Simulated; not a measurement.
# Timings for B32SiAs31: PBEsol and HSE06

The system is a supercell of composition B32SiAs31 with a charge of −1 per cell. A run at the HSE06 level (64 atoms, 1×1×1 shifted k mesh) needed 24 s, on one NVIDIA GB300 GPU and 8 threads of an Arm Neoverse V2. Every run below took under a minute.

Cell: 64 atoms, edges of 9.536 Å, angles of 90°, 13.55 Å³ per atom. Single point with forces, populations and analysis of states, computed with an electronic-structure code. Settings: plane waves to 420 eV with PAW; a 1×1×1 shifted k mesh; no spin polarisation; symmetry off. HSE06 took 24 s on one NVIDIA GB300 GPU and 8 threads of an Arm Neoverse V2. Result: largest force 0.021 eV/Å.

At one k point in this cell, the results of HSE06 may be off.

Starting cell: 64 atoms, edges of 9.536 Å, angles of 90°, 13.55 Å³ per atom. Its atoms' positions may differ from those above. Relaxation of the atoms, computed with an electronic-structure code. Further output: populations. Settings: plane waves to 420 eV with PAW; a 1×1×1 shifted k mesh; no spin polarisation; symmetry off. PBEsol took 5.3 s on one NVIDIA GB300 GPU and 8 threads of an Arm Neoverse V2. Result: gap 1.87 eV.

The HSE06 run was launched with `dft run in.yaml --threads 8 --pin off --max-ram 118750MiB --runs-dir r --events-out ev --progress --plain --backend cuda --devices 0,`.

Times are wall-clock times, each measured once on a host shared with other jobs, which makes it rough. Other jobs may have used the GPU too. The program was a development build of December 2026, and later builds may differ in speed. Gaps lie between the cell's highest filled and lowest empty level on the k mesh. Results belong to these settings; their convergence is not shown here.
